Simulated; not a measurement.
# InGaSiH4O at 2 levels of theory: results, times and hardware

InGaSiH4O has 8 atoms, and is taken here as neutral and with spin multiplicity 1. A run at the r²SCAN-D4/def2-SVP level (110 basis functions) took 2.1 s, on 2 threads of an Intel Xeon Platinum 8259CL (Cascade Lake).

Neighbour distances include: In–Ga 3.08 Å, In–Si 2.92 Å, In–O 2.40 Å, Ga–O 1.91 Å. Single points, computed with an electronic-structure code. Each run used 2 threads of an Intel Xeon Platinum 8259CL (Cascade Lake).
- r²SCAN-D4 (def2-SVP, 110 functions; no search from other starts; core potential): 2.1 s; energy −2481.72394 hartree, HOMO–LUMO gap 2.60 eV
- HF (STO-3G, 63 functions): 1.1 s; energy −7945.49398 hartree

No ratio is drawn from the two times, since the runs differ in settings.

The r²SCAN-D4/def2-SVP run was launched with `dft run input.yaml --threads 2 --pin off --max-ram 4350MiB --events-out events.jsonl --progress --plain --runs-dir runs`.

Each time is the wall time of a single run on a shared host, where other jobs can slow it. The program was a development build of December 2026, and later builds may differ in speed. Unless noted, its times include a search for a lower state from other starts. The results hold for the settings shown, and need not be converged.
